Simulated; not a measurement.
# What HF and r²SCAN cost for AlPNH4F

AlPNH4F has 8 atoms, and is taken here as neutral and with spin multiplicity 1. A run at the r²SCAN-D4/def2-SVP level (84 basis functions) finished in 1.4 s, on 2 threads of an Arm Neoverse V2. Every run below took under ten seconds.

Neighbour distances include: Al–P 2.52 Å, Al–F 1.65 Å, P–N 1.58 Å, Al–N 1.98 Å. Single points, computed with an electronic-structure code. Hardware for each run: 2 threads of an Arm Neoverse V2.

| Method | Basis | Energy (hartree) | Wall time | Notes |
| --- | --- | --- | --- | --- |
| r²SCAN-D4 | def2-SVP (84 functions) | −740.36827 | 1.4 s | no search from other starts |
| HF | STO-3G (32 functions) | −729.98333 | 0.10 s |  |

No cost ratio is given, since the runs differ in settings.

The r²SCAN-D4/def2-SVP run was launched with `dft run input.yaml --threads 2 --pin off --max-ram 4350MiB --events-out events.jsonl --progress --plain --runs-dir runs`.

Times are wall-clock times, each measured once on a shared host, where other jobs can slow it. The times of the program are those of a development build of December 2026. Unless noted, its times include a search for a lower state from other starts. The results hold for the settings shown, and need not be converged.
